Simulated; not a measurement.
# BSiH3F at 4 levels of theory: results, times and hardware

BSiH3F has 6 atoms, and is taken here with a charge of −1 and with spin multiplicity 1. A run at the CCSD(T)/def2-SVPD level (91 basis functions) took 4.2 s, on 1 thread of an Arm Neoverse V2.

Neighbour distances: Si–F 1.73 Å, B–Si 1.95 Å, B–H 1.22 to 1.33 Å. Single points, computed with an electronic-structure code. Each run used 1 thread of an Arm Neoverse V2.

| Method | Basis | Energy (hartree) | Correlation energy (hartree) | HOMO–LUMO gap (eV) | Wall time | Notes |
| --- | --- | --- | --- | --- | --- | --- |
| PBE0 | def2-TZVPD (147 functions) | −415.84046 | – | 4.07 | 3.3 s | also forces |
| MP2 | def2-TZVPPD (176 functions) | −415.38201 | −0.50854 | – | 2.5 s | 7 frozen orbitals |
| CCSD(T) | def2-SVPD (91 functions) | −415.08643 | −0.46154 | – | 4.2 s | 7 frozen orbitals |

No ratio to PBE0/def2-TZVPD is drawn for MP2/def2-TZVPPD or CCSD(T)/def2-SVPD, since the runs differ in settings.

Another geometry was used too. Neighbour distances: Si–F 1.79 Å, B–Si 1.97 Å, B–H 1.23 to 1.25 Å. Single point, run with an electronic-structure code. Settings: def2-SVPD (91 functions); no search from other starts. r²SCAN-D4 took 1.5 s on 1 thread of an Arm Neoverse V2. Result: energy −415.74970 hartree.

The CCSD(T)/def2-SVPD run was launched with `dft run input.yaml --threads 1 --pin off --max-ram 2610MiB --events-out events.jsonl --progress --plain --runs-dir runs`.

Each time is the wall time of a single run on a host shared with other jobs, which makes it rough. The program was a development build of December 2026, and later builds may differ in speed. Unless noted, its times include a search for a lower state from other starts. Results belong to these settings; their convergence is not shown here.
